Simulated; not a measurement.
What PBE and CCSD(T) cost for CH5B2

CH5B2 has 8 atoms, and is taken here with a charge of −1 and with spin multiplicity 1. A run at the CCSD(T)/def2-TZVPPD level (196 basis functions) took 42 s, on 2 threads of an Arm Neoverse V1. Every run below took under a minute.

Neighbour distances include: B–C 1.34 Å, B–B 1.61 Å, C–H 1.07 Å, B–H 1.21 Å. No bond of normal length joins CH3B2 and H2, which come within 2.77 Å. Single points, computed with an electronic-structure code. Settings: def2-TZVPPD (196 functions). Each one ran with 2 threads of an Arm Neoverse V1.

Method     Energy (hartree)  Correlation energy (hartree)  HOMO–LUMO gap (eV)  Wall time  Notes
PBE-D4     −90.59670         –                             –                   2.1 s
r²SCAN-D4  −90.67511         –                             –                   3.9 s
B3LYP-D4   −90.77038         –                             –                   2.7 s
PBE0-D4    −90.60817         –                             3.47                2.6 s
ωB97M-V    −90.67378         –                             –                   10 s
CCSD(T)    −90.50758         −0.47060                      –                   42 s       3 frozen orbitals

With matching settings and hardware, r²SCAN-D4 took about 1.8 times as long as PBE-D4, ωB97M-V about 4.7 times and CCSD(T) about 20 times.

The CCSD(T) run was launched with:
    dft run in.yaml --threads 2 --pin off --events-out ev --progress --plain --max-ram 4352MiB

Times are wall-clock times, each measured once on a shared host, where other jobs can slow it. The program was a development build of December 2026, and later builds may differ in speed. Unless noted, its times include a search for a lower state from other starts. The results hold for the settings shown, and need not be converged.
